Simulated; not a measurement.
# Si4N4O2 at 4 levels of theory: results, times and hardware

Si4N4O2 has 10 atoms, and is taken here with a charge of +1 and with spin multiplicity 2. A run at the CCSD(T)/def2-SVP level (156 basis functions) needed 4.3 min, on 4 threads of an Arm Neoverse V1, building on an earlier run. Every run below took under five minutes.

Neighbour distances: Si–Si 2.36 to 2.37 Å, Si–O 1.52 Å, Si–N 1.64 to 1.85 Å. Single points, run with an electronic-structure code. Settings: unrestricted; no search from other starts. Each one ran with 4 threads of an Arm Neoverse V1.

| Method | Basis | Energy (hartree) | Correlation energy (hartree) | Wall time | Notes |
| --- | --- | --- | --- | --- | --- |
| PBE-D4 | def2-TZVP (334 functions) | −1526.42495 | – | 14 s | started from an earlier run |
| B3LYP-D4 | def2-TZVP (334 functions) | −1527.43294 | – | 34 s | started from an earlier run |
| PBE0-D4 | def2-TZVP (334 functions) | −1526.46978 | – | 62 s |  |
| CCSD(T) | def2-SVP (156 functions) | −1523.62468 | −1.37060 | 4.3 min | 26 frozen orbitals; started from an earlier run |

No ratio to PBE-D4/def2-TZVP is drawn for B3LYP-D4/def2-TZVP, PBE0-D4/def2-TZVP or CCSD(T)/def2-SVP, because of different settings or a start from an earlier run.

The CCSD(T)/def2-SVP run was launched with `dft run in.yaml --threads 4 --pin off --events-out ev --progress --plain --max-ram 4787MiB`.

Times are wall-clock times, each measured once on a shared host, where other jobs can slow it. The program was a development build of December 2026, and later builds may differ in speed. Results belong to these settings; their convergence is not shown here.
